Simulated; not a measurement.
# Timings for OsCl4: PBE and r²SCAN

The system is a crystal of composition OsCl4. A run at the r²SCAN level (5 atoms, 6×6×6 k mesh) finished in 18 s, on 1 thread of an Arm Neoverse V2. Every run below took under a minute.

Starting cell: 5 atoms, space group I-43m, edges of 5.619 Å, angles of 109.5°, 27.31 Å³ per atom. Relaxation of cell and atoms, computed with an electronic-structure code. Settings: plane waves to 420 eV with PAW; a 4×4×4 k mesh; no spin polarisation. PBE took 29 s on 1 thread of an Arm Neoverse V2. Result: relaxed volume 46.79 Å³/atom, gap 0.83 eV.

Another cell: 5 atoms, space group I-43m, edges of 6.788 Å, angles of 109.5°, 48.16 Å³ per atom. Single point with forces and stress, computed with an electronic-structure code. Settings: plane waves to 500 eV with PAW; a 6×6×6 k mesh; no spin polarisation. r²SCAN took 18 s on 1 thread of an Arm Neoverse V2. Result: gap 1.20 eV, pressure −0.5 GPa, largest force 0.191 eV/Å.

The r²SCAN run was launched with `dft run input.yaml --threads 1 --pin off --max-ram 2560MiB --backend cpu --events-out ev --progress --plain --runs-dir out`.

Times are wall-clock times, each measured once on a host shared with other jobs, which makes it rough. The times of the program are those of a development build of December 2026. Gaps are read on the k mesh, which can miss the band edges. Results belong to these settings; their convergence is not shown here.
